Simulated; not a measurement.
# C2H6F2Ge at 2 levels of theory: results, times and hardware

C2H6F2Ge (SMILES C[CH](F)[GeH2][F]) has 11 atoms, and is taken here as neutral and with spin multiplicity 1. A run at the r²SCAN-D4/def2-SVP level (118 basis functions) finished in 1.9 s, on 2 threads of an Arm Neoverse V2.

Neighbour distances include: Ge–F 1.75 Å, Ge–C 2.01 Å, C–F 1.39 Å, C–C 1.52 Å. Single points, run with an electronic-structure code. Each run used 2 threads of an Arm Neoverse V2.

| Method | Basis | Energy (hartree) | Wall time | Notes |
| --- | --- | --- | --- | --- |
| r²SCAN-D4 | def2-SVP (118 functions) | −2355.91291 | 1.9 s | no search from other starts |
| HF | STO-3G (44 functions) | −2326.14680 | 0.20 s |  |

No ratio is drawn from the two times, since the runs differ in settings.

The r²SCAN-D4/def2-SVP run was launched with `dft run input.yaml --threads 2 --pin off --max-ram 4350MiB --events-out events.jsonl --progress --plain --runs-dir runs`.

Times are wall-clock times, each measured once on a host shared with other jobs, which makes it rough. The program was a development build of December 2026, and later builds may differ in speed. Unless noted, its times include a search for a lower state from other starts. The results hold for the settings shown, and need not be converged.
